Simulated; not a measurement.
# BaPtH4: results and run times by method

The system is a crystal of composition BaPtH4. A relaxation of cell and atoms at the r²SCAN+rVV10 level (6 atoms, 6×6×6 k mesh) finished in 61 s, on 2 threads of an Arm Neoverse V2. Every run below took under five minutes.

Starting cell: 6 atoms, space group R3m, edges of 4.915 Å, angles of 54.1°, 12.07 Å³ per atom. Relaxation of cell and atoms, computed with an electronic-structure code. Settings: plane waves to 500 eV with PAW; a 6×6×6 k mesh; no spin polarisation. r²SCAN+rVV10 took 61 s on 2 threads of an Arm Neoverse V2. Result: relaxed volume 12.49 Å³/atom, no gap.

Starting cell: 6 atoms, space group P1, edges of 4.990, 4.911 and 4.943 Å, angles of 52.9°, 54.1° and 53.9°, 12.14 Å³ per atom. Relaxation of cell and atoms, computed with an electronic-structure code. Settings: plane waves to 420 eV with PAW; a 6×6×6 k mesh; no spin polarisation. PBEsol took 3.3 min on 2 threads of an Arm Neoverse V2. Result: relaxed volume 13.54 Å³/atom, gap 1.92 eV.

The r²SCAN+rVV10 run was launched with `dft run input.yaml --threads 2 --pin off --max-ram 2211MiB --backend cpu --events-out ev --progress --plain --runs-dir out`.

Times are wall-clock times, each measured once on a shared host, where other jobs can slow it. The program was a development build of December 2026, and later builds may differ in speed. Gaps are read on the k mesh, which can miss the band edges. Results belong to these settings; their convergence is not shown here.
